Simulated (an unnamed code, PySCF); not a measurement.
# CCl3F3Sn at 14 levels of theory: results, times and hardware

CCl3F3Sn (SMILES F[C](F)(F)[Sn]([Cl])([Cl])[Cl]) has 8 atoms, and is taken here as neutral and with spin multiplicity 1. A run at the CCSD(T)/def2-TZVPP level (300 basis functions) took 9.5 s in the unnamed code, on one NVIDIA H100 GPU and 2 threads of an AMD EPYC 7R13 (Zen 3).

Neighbour distances: Sn–Cl 2.29 Å, Sn–C 2.21 Å, C–F 1.33 Å. Single points, computed with the unnamed code. Settings: core potential. Each run used one NVIDIA H100 GPU and 2 threads of an AMD EPYC 7R13 (Zen 3).

| Method | Basis | Energy (hartree) | Correlation energy (hartree) | HOMO–LUMO gap (eV) | Dipole (D) | Wall time | Notes |
| --- | --- | --- | --- | --- | --- | --- | --- |
| LDA | def2-TZVPP (300 functions) | −1925.85753 | – | 4.26 | – | 1.7 s |  |
| revPBE-D4 | def2-TZVPP (300 functions) | −1932.56766 | – | 4.43 | – | 1.9 s |  |
| B97M-V | def2-TZVPP (300 functions) | −1932.40546 | – | 5.08 | – | 2.7 s |  |
| r²SCAN-D4 | def2-TZVPP (300 functions) | −1932.72365 | – | 4.90 | 0.47 | 2.4 s | also forces |
| HSE06-D4 | def2-TZVPP (300 functions) | −1932.06556 | – | 5.88 | – | 2.8 s |  |
| PBE0-D4 | def2-TZVPP (300 functions) | −1932.10356 | – | 6.65 | – | 2.2 s |  |
| r²SCAN0-D4 | def2-TZVPP (300 functions) | −1932.63631 | – | 6.98 | – | 2.3 s |  |
| PBE-QIDH | def2-TZVPP (300 functions) | −1931.60508 | – | – | – | 2.5 s | 23 frozen orbitals |
| MP2 | def2-QZVPP (520 functions) | −1930.53989 | −2.12539 | – | – | 4.6 s | 23 frozen orbitals |
| RPA@PBE | def2-TZVPP (300 functions) | −1930.91805 | −2.67620 | – | – | 5.0 s | 23 frozen orbitals |
| CCSD(T) | def2-TZVPP (300 functions) | −1930.23082 | −1.87184 | – | – | 9.5 s | 23 frozen orbitals |

No ratio to LDA/def2-TZVPP is drawn for the higher levels, because of different settings or a GPU on a shared host.

Neighbour distances: Sn–Cl 2.29 Å, Sn–C 2.21 Å, C–F 1.33 Å. Single points, run with PySCF 2.14.0. Settings: density fitting; core potential. Each run used 2 threads of an AMD EPYC 9R45 (Zen 5).

| Method | Basis | Energy (hartree) | Correlation energy (hartree) | HOMO–LUMO gap (eV) | Dipole (D) | Notes |
| --- | --- | --- | --- | --- | --- | --- |
| PBE-D4 | def2-TZVPP (300 functions) | −1931.99162 | – | 4.39 | 0.51 |  |
| r²SCAN-D4 | def2-TZVPP (300 functions) | −1932.72392 | – | 4.89 | 0.46 |  |
| ωB97M-V | def2-TZVPP (300 functions) | −1932.68089 | – | 10.85 | 0.15 |  |
| B2PLYP | def2-TZVPP (300 functions) | −1932.07909 | – | – | – | 23 frozen orbitals |
| MP2 | def2-TZVPP (300 functions) | −1930.12717 | −1.76847 | – | – | 23 frozen orbitals |
| CCSD(T) | def2-SVP (136 functions) | −1928.69493 | −1.24491 | – | – | 23 frozen orbitals |

The CCSD(T)/def2-TZVPP run was launched with `dft run in.yaml --threads 2 --pin off --events-out ev --progress --plain --max-ram 31744MiB --backend cuda --devices 0, --max-vram 18GiB`.

Times are wall-clock times, each measured once on a shared host, where other jobs can slow it. Other jobs may have used the GPU too. The times of the unnamed code are those of a development build of December 2026. Unless noted, its times include a search for a lower state from other starts. The results hold for the settings shown, and need not be converged.
